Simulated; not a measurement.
# The cost of calculations on CH6F2Si2

CH6F2Si2 has 11 atoms, and is taken here with a charge of +1 and with spin multiplicity 2. A run at the r²SCANh-D3(BJ)-ATM/def2-TZVPP level (261 basis functions) took 13 s, on 4 threads of an Arm Neoverse V1. Every run below took under a minute.

Neighbour distances include: Si–Si 2.36 Å, Si–F 1.61 Å, Si–C 1.86 Å, Si–H 1.49 Å. Single points, computed with an electronic-structure code. Settings: unrestricted. Each one ran with 4 threads of an Arm Neoverse V1.

| Method | Basis | Energy (hartree) | Wall time |
| --- | --- | --- | --- |
| BHLYP-D4 | cc-pVDZ (108 functions) | −820.02737 | 8.5 s |
| r²SCANh-D3(BJ)-ATM | def2-TZVPP (261 functions) | −820.09970 | 13 s |

No cost ratio is given, since the runs differ in settings.

The r²SCANh-D3(BJ)-ATM/def2-TZVPP run was launched with `dft run in.yaml --threads 4 --pin off --events-out ev --progress --plain --max-ram 10444MiB`.

Each time is the wall time of a single run on a shared host, where other jobs can slow it. The program was a development build of December 2026, and later builds may differ in speed. Unless noted, its times include a search for a lower state from other starts. The results hold for the settings shown, and need not be converged.
